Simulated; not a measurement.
# How long does PBE0 take for LiNbO3?

LiNbO3 has 5 atoms, and is taken here with a charge of −1 and with spin multiplicity 2. A run at the PBE0-D4/def2-TZVPD level (177 basis functions) needed 15 s, on 4 threads of an Arm Neoverse V2, building on an earlier run. Every run below took under a minute.

Neighbour distances: Nb–O 1.73 to 2.00 Å, Li–Nb 2.56 Å, O–O 1.47 Å, Li–O 1.92 to 1.99 Å. Single points, run with an electronic-structure code. Settings: def2-TZVPD (177 functions); unrestricted; no search from other starts; core potential; started from an earlier run. Each run used 4 threads of an Arm Neoverse V2.
- PBE-D4: 9.0 s; energy −290.12120 hartree
- r²SCAN-D4: 19 s; energy −290.25468 hartree
- PBE0-D4: 15 s; energy −290.05386 hartree

No ratio to PBE-D4 is drawn for r²SCAN-D4 or PBE0-D4, because of a start from an earlier run. The highest filled level lies above zero in at least one run, where the extra charge is then held only by the finite basis. ⟨S²⟩ of the unrestricted determinant reaches 1.45, against 0.75 for a pure spin state.

The PBE0-D4 run was launched with `dft run in.yaml --threads 4 --pin off --events-out ev --progress --plain --max-ram 3916MiB`.

Each time is the wall time of a single run on a shared host, where other jobs can slow it. The times of the program are those of a development build of December 2026. Results belong to these settings; their convergence is not shown here.
